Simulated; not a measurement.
How long does PBE0 take for CuZnNO?

CuZnNO (SMILES O=[N][Zn][Cu]) has 4 atoms, and is taken here as neutral and with spin multiplicity 1. A run at the PBE0/def2-TZVPD level (176 basis functions) needed 7.5 s, on 2 threads of an Arm Neoverse V2. Every run below took under ten seconds.

Neighbour distances: Cu–Zn 2.18 Å, Zn–N 1.94 Å, N–O 1.23 Å. Single points, computed with an electronic-structure code. Each one ran with 2 threads of an Arm Neoverse V2.

Method     Basis                    Energy (hartree)  Wall time  Notes
r²SCAN-D4  def2-SVP (90 functions)  −3549.08407       2.1 s      no search from other starts
HF         STO-3G (46 functions)    −3505.06198       2.8 s

No cost ratio is given, since the runs differ in settings.

Another geometry was used too. Neighbour distances: Cu–Zn 2.21 Å, Zn–N 1.89 Å, N–O 1.21 Å. Single point, computed with an electronic-structure code. Settings: def2-TZVPD (176 functions). PBE0 took 7.5 s on 2 threads of an Arm Neoverse V2. Result: energy −3549.21589 hartree.

The PBE0/def2-TZVPD run was launched with:
    dft run input.yaml --threads 2 --pin off --max-ram 4350MiB --events-out events.jsonl --progress --plain --runs-dir runs

Each time is the wall time of a single run on a shared host, where other jobs can slow it. The program was a development build of December 2026, and later builds may differ in speed. Unless noted, its times include a search for a lower state from other starts. The results hold for the settings shown, and need not be converged.
